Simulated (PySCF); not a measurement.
# What WP04 and PBE0 cost for C10H8N2

C10H8N2 (SMILES c1ccc(-c2ccccn2)nc1) has 20 atoms, and is taken here as neutral and with spin multiplicity 1. An NMR calculation at the PBE0/pcSseg-1 level (244 basis functions) needed 2.3 min in PySCF, on 1 thread of an Intel Xeon at 2.5 GHz.

Neighbour distances: C–N 1.33 to 1.34 Å, C–C 1.39 to 1.49 Å, C–H 1.09 to 1.10 Å. NMR calculations, computed with PySCF 2.14.0 (with in-house routines). Settings: density fitting.
- PBE0 (pcSseg-1, 244 functions; continuum solvent, dichloromethane): 2.3 min on 1 thread of an Intel Xeon at 2.5 GHz; mean C shielding 41.3 ppm, mean H shielding 22.79 ppm, HOMO–LUMO gap 5.35 eV
- WP04 (pcSseg-1, 244 functions; continuum solvent, chloroform): 2.3 min on 1 thread of an Intel Xeon at 2.5 GHz; mean C shielding 29.5 ppm, mean H shielding 23.48 ppm, HOMO–LUMO gap 4.45 eV
- ωB97X-D (pcSseg-2, 544 functions): 2.4 min on 2 threads of an AMD EPYC 7B13 (Zen 3); mean C shielding 35.8 ppm, mean H shielding 22.94 ppm, HOMO–LUMO gap 8.64 eV

No ratio to PBE0/pcSseg-1 is drawn for WP04/pcSseg-1 or ωB97X-D/pcSseg-2, since the runs differ in hardware or settings.

Times are wall-clock times, each measured once on a shared host, where other jobs can slow it. The results hold for the settings shown, and need not be converged.
